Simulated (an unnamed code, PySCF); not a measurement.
How long does CCSD(T) take for C5H8N2?

C5H8N2 (SMILES Cc1nccn1C) has 15 atoms, and is taken here as neutral and with spin multiplicity 1. A run at the CCSD(T)/def2-SVP level (138 basis functions) needed 19 s in the unnamed code, on 2 threads of an AMD EPYC 9R45 (Zen 5).

Neighbour distances: C–N 1.32 to 1.45 Å, C–C 1.38 to 1.49 Å, C–H 1.09 to 1.10 Å. Single points, computed with the unnamed code. Each run used 2 threads of an AMD EPYC 9R45 (Zen 5).

Method   Basis                       Energy (hartree)  Correlation energy (hartree)  Wall time  Notes
MP2      def2-TZVPP (329 functions)  −304.22857        −1.22961                      7.8 s      7 frozen orbitals
CCSD(T)  def2-SVP (138 functions)    −303.76118        −1.09620                      19 s       7 frozen orbitals

No cost ratio is given, since the runs differ in settings.

Another geometry was used too. Neighbour distances: C–N 1.31 to 1.43 Å, C–C 1.36 to 1.48 Å, C–H 1.07 to 1.09 Å. TDDFT calculation with polarisability, computed with PySCF 2.14.0 (with in-house routines). Settings: def2-SVPD (204 functions); density fitting; PBE0 (6 singlets and 2 triplets). Result: lowest singlet excitation 5.72 eV, HOMO–LUMO gap 6.74 eV.

Neighbour distances: C–N 1.31 to 1.43 Å, C–C 1.36 to 1.48 Å, C–H 1.07 to 1.09 Å. Single point, computed with the unnamed code. Settings: def2-SVP (138 functions); no search from other starts. r²SCAN-D4 took 1.5 s on 2 threads of an AMD EPYC 9R45 (Zen 5). Result: energy −304.44946 hartree, HOMO–LUMO gap 5.57 eV.

The CCSD(T)/def2-SVP run was launched with:
    dft run input.yaml --threads 2 --pin off --max-ram 5220MiB --events-out events.jsonl --progress --plain --runs-dir runs

Times are wall-clock times, each measured once on a shared host, where other jobs can slow it. The unnamed code was a development build of December 2026, and later builds may differ in speed. Unless noted, its times include a search for a lower state from other starts. Results belong to these settings; their convergence is not shown here.
